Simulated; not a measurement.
# CuIn15HO24 at 3 levels of theory: results, times and hardware

The system is a supercell of composition CuIn15HO24. A run at the HSE06 level (41 atoms, 1×1×1 shifted k mesh) finished in 3.5 min, on 8 threads of an Arm Neoverse V2, building on an earlier run. Every run below took under five minutes.

Cell: 41 atoms, edges of 8.910 Å, angles of 109.5°, 13.28 Å³ per atom. Single points with forces, computed with an electronic-structure code. Settings: a 1×1×1 shifted k mesh; spin-polarised; total moment held. Each run used 8 threads of an Arm Neoverse V2.

| Method | Basis | Gap (eV) | Largest force (eV/Å) | Net moment (μB) | Wall time | Notes |
| --- | --- | --- | --- | --- | --- | --- |
| PBE | PAW (an earlier set), 550 eV | 0.94 | 0.018 | 1.00 | 16 s |  |
| r²SCAN | PAW (an earlier set), 500 eV | 1.50 | 0.429 | 1.00 | 19 s |  |
| HSE06 | PAW (an earlier set), 420 eV | 3.82 | 0.632 | 1.00 | 3.5 min | started from an earlier run; also populations, field gradients and analysis of states |

No ratio to PBE is drawn for r²SCAN or HSE06, since the runs differ in settings.

The HSE06 run was launched with `dft run input.yaml --threads 8 --pin off --max-ram 19783MiB --backend cpu --events-out ev --progress --plain --runs-dir out`.

Each time is the wall time of a single run on a shared host, where other jobs can slow it. The times of the program are those of a development build of December 2026. With spin, its times can include a search for a lower state. Gaps lie between the cell's highest filled and lowest empty level on the k mesh. The 1×1×1 mesh is coarse, and a denser one would cost more. The results hold for the settings shown, and need not be converged.
